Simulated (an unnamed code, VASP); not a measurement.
# Timings for Ca12HO12: HSE06 and more

The system is a supercell of composition Ca12HO12. A run at the HSE06 level (25 atoms, 1×1×1 shifted k mesh) finished in 1.8 min in the unnamed code, on one NVIDIA H100 GPU and 5 threads of an AMD EPYC 7R13 (Zen 3).

Cell: 25 atoms, edges of 6.742, 6.742 and 10.114 Å, angles of 60°, 13.00 Å³ per atom. Single points with forces, populations and analysis of states, run with the unnamed code. Settings: a 1×1×1 shifted k mesh; spin-polarised; symmetry off.

| Method | Basis | Gap (eV) | Largest force (eV/Å) | Net moment (μB) | Wall time | Hardware |
| --- | --- | --- | --- | --- | --- | --- |
| r²SCAN | PAW, 500 eV | 1.66 | 0.032 | 1.00 | 24 s | 5 threads, AMD EPYC 7R13 (Zen 3) |
| HSE06 | PAW, 420 eV | 2.62 | 0.075 | 1.00 | 1.8 min | 1 × NVIDIA H100 + 5 threads, AMD EPYC 7R13 (Zen 3) |

No ratio is drawn from the two times, since the runs differ in hardware and settings. A busy host probably lengthened the run of HSE06.

The cell is the same as above. Single points with forces, stress and populations, run with VASP 6.6.1. Settings: plane waves to 520 eV with PAW (Ca_sv, H, O); a 1×1×1 shifted k mesh; spin-polarised; symmetry off. Each run used 1 MPI rank on an Intel Xeon 6975P-C (Granite Rapids).

| Method | Pressure (GPa) | Largest force (eV/Å) | Net moment (μB) | Notes |
| --- | --- | --- | --- | --- |
| PBEsol | 2.0 | 0.033 | 1.00 | also fields on a grid |
| HSE06 | 3.9 | 0.079 | 1.00 | PRECFOCK = Fast |

The HSE06 (unnamed code) run was launched with `dft run in.yaml --threads 5 --pin off --max-ram 61750MiB --runs-dir r --events-out ev --progress --plain --backend cuda --devices 0, --max-vram 37GiB`.

Each time is the wall time of a single run on a shared host, where other jobs can slow it. Other jobs may have used the GPU too. The unnamed code was a development build of December 2026, and later builds may differ in speed. With spin, its times can include a search for a lower state. Gaps lie between the cell's highest filled and lowest empty level on the k mesh. The 1×1×1 mesh is coarse, and a denser one would cost more. Results belong to these settings; their convergence is not shown here.
